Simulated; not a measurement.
# Timings for Be13O13: PBE, CCSD(T) and more

Be13O13 has 26 atoms, and is taken here as neutral and with spin multiplicity 1. A run at the CCSD(T)/def2-SVP level (299 basis functions) finished in 48 s, on one NVIDIA H100 GPU and 2 threads of an AMD EPYC 7R13 (Zen 3), building on an earlier run. Every run below took under a minute.

Neighbour distances: Be–O 1.45 to 1.76 Å, Be–Be 2.21 Å. Single points, computed with an electronic-structure code. Settings: no search from other starts. Each one ran with one NVIDIA H100 GPU and 2 threads of an AMD EPYC 7R13 (Zen 3).

| Method | Basis | Energy (hartree) | Correlation energy (hartree) | HOMO–LUMO gap (eV) | Dipole (D) | Wall time | Notes |
| --- | --- | --- | --- | --- | --- | --- | --- |
| PBE-D4 | def2-SVP (299 functions) | −1169.06280 | – | 2.86 | – | 4.2 s | started from an earlier run |
| r²SCAN-D4 | def2-TZVP (650 functions) | −1171.31911 | – | 3.38 | 8.05 | 6.0 s | density fitting; started from an earlier run; also forces |
| HF | 6-31G (234 functions) | −1165.01466 | – | 11.92 | – | 2.2 s |  |
| B3LYP-D4 | 6-31G (234 functions) | −1171.35140 | – | 4.57 | – | 3.4 s |  |
| HSE06-D4 | def2-TZVP (650 functions) | −1170.44582 | – | 4.17 | – | 6.5 s | density fitting; started from an earlier run |
| PBE0-D4 | def2-SVP (299 functions) | −1169.09390 | – | 5.16 | – | 4.3 s | started from an earlier run |
| RPA@PBE | def2-SVP (299 functions) | −1168.08960 | −4.07362 | – | – | 4.7 s | 13 frozen orbitals; started from an earlier run |
| CCSD(T) | def2-SVP (299 functions) | −1167.11535 | −2.87999 | – | – | 48 s | 13 frozen orbitals; started from an earlier run |

No ratio to PBE-D4/def2-SVP is drawn for the higher levels, because of different settings or a start from an earlier run.

The CCSD(T)/def2-SVP run was launched with `dft run in.yaml --threads 2 --pin off --events-out ev --progress --plain --max-ram 20480MiB --backend cuda --devices 0, --max-vram 18GiB`.

Each time is the wall time of a single run on a shared host, where other jobs can slow it. Other jobs may have used the GPU too. The times of the program are those of a development build of December 2026. The results hold for the settings shown, and need not be converged.
